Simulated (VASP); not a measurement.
# CdS: results and run times by method

The system is a sheet of composition CdS. A run at the G₀W₀+BSE@PBE level (2 atoms, 6×6×1 k mesh) finished in 88 s in VASP, with 4 MPI ranks on an Intel Xeon Platinum 8559C (Emerald Rapids). Every run below took under five minutes.

Cell: 2 atoms, edges of 4.261, 4.261 and 16.049 Å, angles of 90°, 90° and 120°. Single points, computed with VASP 6.6.1. Settings: no spin polarisation.

| Method | Basis | k mesh | Gap (eV) | Lowest direct exciton (eV) | Largest force (eV/Å) | Wall time | Hardware | Notes |
| --- | --- | --- | --- | --- | --- | --- | --- | --- |
| AM05 | PAW (Cd, S), 400 eV | 5×5×1 | – | – | 0.023 | 1.7 min | 1 MPI rank, Intel Xeon 6975P-C (Granite Rapids) | also forces |
| G₀W₀+BSE@PBE | PAW (Cd_GW, S_GW), 260 eV | 6×6×1 | 3.39 | 2.17 | – | 88 s | 4 MPI ranks, Intel Xeon Platinum 8559C (Emerald Rapids) | 89 bands; screening to 80 eV; BSE over 1 filled and 1 empty bands; PRECFOCK = Fast in GW |

No cost ratio is given, since the runs differ in hardware and settings. The 3.39 eV of G₀W₀+BSE@PBE is a quasiparticle gap; its starting point has 1.60 eV. The exciton of G₀W₀+BSE@PBE is to be compared with that run's direct quasiparticle gap of 3.39 eV. Of the 88 s for G₀W₀+BSE@PBE, the GW step itself took 38 s and the BSE step took 2.2 s.

Each step of the G₀W₀+BSE@PBE run was launched with `mpirun -np 4 vasp_std > vasp.out`.

Times are wall-clock times, each measured once on a host shared with other jobs, which makes it rough. Gaps are read on the k mesh, which can miss the band edges. Results belong to these settings; their convergence is not shown here.
